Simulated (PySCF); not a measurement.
# C7H8ClP at 2 levels of theory: results, times and hardware

C7H8ClP (SMILES CPc1ccc(Cl)cc1) has 17 atoms, and is taken here as neutral and with spin multiplicity 1. An NMR calculation at the B3LYP/pcSseg-1 level (207 basis functions) finished in 35 s in PySCF, on 1 thread of an Arm Neoverse V2. Every run below took under a minute.

Neighbour distances include: C–Cl 1.73 Å, C–P 1.84 to 1.86 Å, C–C 1.39 to 1.40 Å, P–H 1.43 Å. NMR calculations, run with PySCF 2.14.0 (with in-house routines). Settings: pcSseg-1 (207 functions); density fitting. Each run used 1 thread of an Arm Neoverse V2.

| Method | Mean C shielding (ppm) | Mean H shielding (ppm) | HOMO–LUMO gap (eV) | Wall time | Notes |
| --- | --- | --- | --- | --- | --- |
| B3LYP | 56.0 | 26.73 | 5.56 | 35 s |  |
| PBE0 | 62.0 | 26.38 | 5.96 | 39 s | continuum solvent, chloroform; also field gradients |

No cost ratio is given, since the runs differ in settings.

Each time is the wall time of a single run on a host shared with other jobs, which makes it rough. The results hold for the settings shown, and need not be converged.
